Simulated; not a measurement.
# The cost of calculations on C2H6N2OSi

C2H6N2OSi (SMILES N#CC(N)O[SiH3]) has 12 atoms, and is taken here as neutral and with spin multiplicity 1. A run at the CCSD(T)/def2-TZVPP level (281 basis functions) needed 5.3 min, on 4 threads of an Arm Neoverse V1.

Neighbour distances include: Si–O 1.66 Å, C–O 1.39 Å, C–N 1.15 to 1.43 Å, C–C 1.49 Å. Single points, computed with an electronic-structure code. Hardware for each run: 4 threads of an Arm Neoverse V1.

| Method | Basis | Energy (hartree) | Correlation energy (hartree) | HOMO–LUMO gap (eV) | Dipole (D) | Wall time | Notes |
| --- | --- | --- | --- | --- | --- | --- | --- |
| PBE-D4 | def2-TZVPP (281 functions) | −553.70196 | – | 5.41 | 2.37 | 3.2 s | also forces |
| r²SCAN-D4 | def2-TZVPP (281 functions) | −553.98713 | – | 6.07 | 2.41 | 6.0 s | also forces |
| B3LYP-D4 | def2-TZVPP (281 functions) | −554.19879 | – | 7.37 | 2.33 | 6.0 s | also forces |
| PBE0-D4 | def2-TZVPP (281 functions) | −553.73723 | – | 7.86 | – | 3.8 s |  |
| ωB97X-V | def2-TZVPP (281 functions) | −554.02991 | – | 12.42 | – | 10 s |  |
| B2PLYP | def2-TZVPP (281 functions) | −553.84108 | – | – | – | 8.0 s | 10 frozen orbitals |
| MP2 | def2-QZVPP (535 functions) | −553.22415 | −1.14792 | – | – | 34 s | 10 frozen orbitals |
| CCSD(T) | def2-TZVPP (281 functions) | −553.20777 | −1.15252 | – | – | 5.3 min | 10 frozen orbitals |

With matching settings and hardware, r²SCAN-D4/def2-TZVPP took about 1.9 times as long as PBE-D4/def2-TZVPP, and B3LYP-D4/def2-TZVPP about 1.9 times. No ratio to PBE-D4/def2-TZVPP is drawn for the other higher levels, since the runs differ in settings.

The CCSD(T)/def2-TZVPP run was launched with `dft run in.yaml --threads 4 --pin off --events-out ev --progress --plain --max-ram 10444MiB`.

Each time is the wall time of a single run on a host shared with other jobs, which makes it rough. The program was a development build of December 2026, and later builds may differ in speed. Unless noted, its times include a search for a lower state from other starts. Results belong to these settings; their convergence is not shown here.
